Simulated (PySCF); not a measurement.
# The cost of calculations on C3H9Nd

C3H9Nd has 13 atoms, and is taken here with a charge of +1 and with spin multiplicity 1. A run at the TPSS level (117 basis functions) finished in 38 s in PySCF, on 2 threads of an Intel Xeon Platinum 8259CL (Cascade Lake), building on an earlier run. Every run below took under a minute.

Neighbour distances: Nd–C 2.27 Å, Nd–H 2.84 Å, C–H 1.10 to 1.11 Å. Single points with forces, run with PySCF 2.14.0. Settings: Nd lcecp-2-SVP with ECP48, C def2-SVP, H def2-SVP (117 functions); density fitting; 2 f electrons in the core, outside the multiplicity; started from an earlier run. Hardware for each run: 2 threads of an Intel Xeon Platinum 8259CL (Cascade Lake).

| Method | Energy (hartree) | HOMO–LUMO gap (eV) | Wall time |
| --- | --- | --- | --- |
| PBE | −159.15677 | 2.30 | 28 s |
| TPSS | −159.35229 | 2.56 | 38 s |

No ratio is drawn from the two times, because of a start from an earlier run.

The TPSS run was launched with `OMP_NUM_THREADS=2 python run.py`.

Times are wall-clock times, each measured once on a shared host, where other jobs can slow it. Results belong to these settings; their convergence is not shown here.
